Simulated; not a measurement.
GaAs2 at 8 levels of theory: results, times and hardware

GaAs2 has 3 atoms, and is taken here with a charge of −1 and with spin multiplicity 3, which need not be its ground state. A run at the RPA@PBE/def2-TZVPD level (162 basis functions) took 3.4 s, on 4 threads of an Arm Neoverse V2, building on an earlier run. Every run below took under a minute.

Neighbour distances: As–As 2.33 Å, Ga–As 2.63 Å. Single points, computed with an electronic-structure code. Settings: unrestricted; no search from other starts. Each run used 4 threads of an Arm Neoverse V2.

Method     Basis                       Energy (hartree)  Correlation energy (hartree)  Wall time  Notes
PBE-D4     def2-TZVPD (162 functions)  −6395.73402       –                             2.5 s      started from an earlier run
r²SCAN-D4  def2-TZVPD (162 functions)  −6396.65676       –                             6.0 s      started from an earlier run
HF         STO-3G (54 functions)       −6319.53216       –                             0.95 s
HSE06-D4   def2-TZVPD (162 functions)  −6395.89558       –                             4.1 s      started from an earlier run
PBE0-D4    def2-TZVPD (162 functions)  −6395.89158       –                             4.4 s      started from an earlier run
ωB97X-V    def2-TZVPD (162 functions)  −6396.06984       –                             14 s       started from an earlier run
MP2        def2-TZVPD (162 functions)  −6392.42893       −0.71724                      4.4 s      27 frozen orbitals; started from an earlier run
RPA@PBE    def2-TZVPD (162 functions)  −6392.71528       −1.07188                      3.4 s      27 frozen orbitals; started from an earlier run

No ratio to PBE-D4/def2-TZVPD is drawn for the higher levels, because of a start from an earlier run. The highest filled level lies above zero in at least one run, where the extra charge is then held only by the finite basis. ⟨S²⟩ of the unrestricted determinant reaches 2.91, against 2.00 for a pure spin state.

The RPA@PBE/def2-TZVPD run was launched with:
    dft run in.yaml --threads 4 --pin off --events-out ev --progress --plain --max-ram 3916MiB

Each time is the wall time of a single run on a shared host, where other jobs can slow it. The times of the program are those of a development build of December 2026. Results belong to these settings; their convergence is not shown here.
